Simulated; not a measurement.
What PBE and CCSD(T) cost for CH6FNSiTe

CH6FNSiTe (SMILES C[Te][SiH](N)F) has 11 atoms, and is taken here as neutral and with spin multiplicity 1. A run at the CCSD(T)/def2-TZVPP level (269 basis functions) needed 44 s, on one NVIDIA H100 GPU and 2 threads of an AMD EPYC 7R13 (Zen 3).

Neighbour distances include: Si–Te 2.47 Å, C–Te 2.15 Å, Si–F 1.60 Å, Si–N 1.70 Å. Single points, run with an electronic-structure code. Settings: core potential.

Method     Basis                       Energy (hartree)  Correlation energy (hartree)  HOMO–LUMO gap (eV)  Dipole (D)  Wall time  Hardware                                            Notes
PBE-D4     def2-TZVPP (269 functions)  −753.67747        –                             3.80                2.41        4.1 s      2 threads, AMD EPYC 7R13 (Zen 3)                    also forces
r²SCAN-D4  def2-TZVPP (269 functions)  −754.03308        –                             4.27                2.50        7.5 s      2 threads, AMD EPYC 7R13 (Zen 3)                    also forces
B3LYP-D4   def2-TZVPP (269 functions)  −754.17818        –                             5.19                2.41        9.0 s      2 threads, AMD EPYC 7R13 (Zen 3)                    also forces
PBE0-D4    def2-TZVPP (269 functions)  −753.73530        –                             5.64                –           6.0 s      2 threads, AMD EPYC 7R13 (Zen 3)
ωB97M-V    def2-TZVPP (269 functions)  −753.92680        –                             9.47                2.43        18 s       2 threads, AMD EPYC 7R13 (Zen 3)                    also forces
B2PLYP     def2-TZVPP (269 functions)  −753.61697        –                             –                   –           11 s       2 threads, AMD EPYC 7R13 (Zen 3)                    12 frozen orbitals
MP2        def2-QZVPP (503 functions)  −752.87743        −1.45129                      –                   –           40 s       1 × NVIDIA H100 + 2 threads, AMD EPYC 7R13 (Zen 3)  12 frozen orbitals
CCSD(T)    def2-TZVPP (269 functions)  −752.67967        −1.27445                      –                   –           44 s       1 × NVIDIA H100 + 2 threads, AMD EPYC 7R13 (Zen 3)  12 frozen orbitals

At the same numerical settings on the same kind of machine, r²SCAN-D4/def2-TZVPP took about 1.8 times as long as PBE-D4/def2-TZVPP, and ωB97M-V/def2-TZVPP about 4.4 times. No ratio to PBE-D4/def2-TZVPP is drawn for some of the others, since the runs differ in hardware or settings.

Neighbour distances at the start include: Si–Te 2.50 Å, C–Te 2.19 Å, Si–F 1.64 Å, Si–N 1.73 Å. Geometry optimisation, run with an electronic-structure code. Settings: def2-TZVP (216 functions); core potential. PBE0-D4 took 2.4 min on one NVIDIA H100 GPU and 2 threads of an AMD EPYC 7R13 (Zen 3). Result: energy −753.73218 hartree, dipole 2.48 D.

The CCSD(T)/def2-TZVPP run was launched with:
    dft run in.yaml --threads 2 --pin off --events-out ev --progress --plain --max-ram 32768MiB --backend cuda --devices 0, --max-vram 18GiB

Each time is the wall time of a single run on a shared host, where other jobs can slow it. Other jobs may have used the GPU too. The program was a development build of December 2026, and later builds may differ in speed. Unless noted, its times include a search for a lower state from other starts. Results belong to these settings; their convergence is not shown here.
